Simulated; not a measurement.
# C2H2ClNZn: results and run times by method

C2H2ClNZn (SMILES [Cl][Zn][N]1C=C1) has 7 atoms, and is taken here as neutral and with spin multiplicity 1. A run at the CCSD(T)/def2-TZVPP level (227 basis functions) took 94 s, on 4 threads of an Arm Neoverse V2. Every run below took under five minutes.

Neighbour distances include: Zn–Cl 2.11 Å, Zn–N 1.86 Å, C–N 1.50 Å, C–C 1.27 Å. Single points, run with an electronic-structure code. Each one ran with 4 threads of an Arm Neoverse V2.

| Method | Basis | Energy (hartree) | Correlation energy (hartree) | HOMO–LUMO gap (eV) | Dipole (D) | Wall time | Notes |
| --- | --- | --- | --- | --- | --- | --- | --- |
| BLYP-D4 | def2-TZVPP (227 functions) | −2371.80002 | – | 2.50 | – | 1.7 s |  |
| revPBE-D4 | def2-TZVPP (227 functions) | −2371.52424 | – | 2.59 | – | 1.7 s |  |
| B97M-V | def2-TZVPP (227 functions) | −2371.25970 | – | 2.77 | – | 7.0 s |  |
| r²SCAN-D4 | def2-TZVPP (227 functions) | −2371.62340 | – | 2.91 | 3.80 | 3.9 s | also forces |
| HSE06-D4 | def2-TZVPP (227 functions) | −2371.17185 | – | 3.61 | – | 2.8 s |  |
| PBE0-D4 | def2-TZVPP (227 functions) | −2371.18812 | – | 4.37 | – | 2.3 s |  |
| r²SCANh-D4 | def2-TZVPP (227 functions) | −2371.59666 | – | 3.58 | – | 4.1 s |  |
| B2PLYP | def2-TZVPP (227 functions) | −2371.22261 | – | – | – | 4.7 s | 17 frozen orbitals |
| MP2 | def2-QZVPP (401 functions) | −2369.97580 | −1.29650 | – | – | 13 s | 17 frozen orbitals |
| RPA@PBE | def2-TZVPP (227 functions) | −2370.27409 | −1.74092 | – | – | 3.9 s | 17 frozen orbitals |
| CCSD(T) | def2-TZVPP (227 functions) | −2369.85055 | −1.23305 | – | – | 94 s | 17 frozen orbitals |

At the same numerical settings on the same kind of machine, B2PLYP/def2-TZVPP took about 2.8 times as long as BLYP-D4/def2-TZVPP, RPA@PBE/def2-TZVPP about 2.3 times and CCSD(T)/def2-TZVPP about 55 times. No ratio to BLYP-D4/def2-TZVPP is drawn for r²SCAN-D4/def2-TZVPP or MP2/def2-QZVPP, since the runs differ in settings.

The CCSD(T)/def2-TZVPP run was launched with `dft run in.yaml --threads 4 --pin off --events-out ev --progress --plain --max-ram 10444MiB`.

Times are wall-clock times, each measured once on a shared host, where other jobs can slow it. The program was a development build of December 2026, and later builds may differ in speed. Unless noted, its times include a search for a lower state from other starts. The results hold for the settings shown, and need not be converged.
